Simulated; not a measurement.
# What PBE and r²SCAN cost for TaAgO3

The system is a crystal of composition TaAgO3. A run at the r²SCAN level (10 atoms, 6×6×6 k mesh) finished in 24 s, on 2 threads of an Arm Neoverse V2. Every run below took under five minutes.

Cell: 10 atoms, space group R-3, edges of 6.287 Å, angles of 50.4°, 13.59 Å³ per atom. Single points with forces, stress and bands on a path, computed with an electronic-structure code. Settings: a 6×6×6 k mesh; no spin polarisation. Each one ran with 2 threads of an Arm Neoverse V2.
- PBE (plane waves to 420 eV with PAW): 9.7 s; gap 2.26 eV, pressure 4.9 GPa, largest force 0.290 eV/Å
- r²SCAN (plane waves to 500 eV with PAW): 24 s; gap 2.73 eV, pressure 0.0 GPa, largest force 0.001 eV/Å

No ratio is drawn from the two times, since the runs differ in settings.

Starting cell: 10 atoms, space group R-3, edges of 6.226 Å, angles of 50.7°, 13.34 Å³ per atom. Relaxation of cell and atoms, computed with an electronic-structure code. Settings: plane waves to 500 eV with PAW; a 6×6×6 k mesh; no spin polarisation. r²SCAN+rVV10 took 69 s on 4 threads of an Arm Neoverse V2. Result: relaxed volume 13.37 Å³/atom, gap 2.70 eV.

The r²SCAN run was launched with `dft run input.yaml --threads 2 --pin off --max-ram 3686MiB --backend cpu --events-out ev --progress --plain --runs-dir out`.

Times are wall-clock times, each measured once on a host shared with other jobs, which makes it rough. The program was a development build of December 2026, and later builds may differ in speed. Gaps are read on the k mesh, which can miss the band edges. The results hold for the settings shown, and need not be converged.
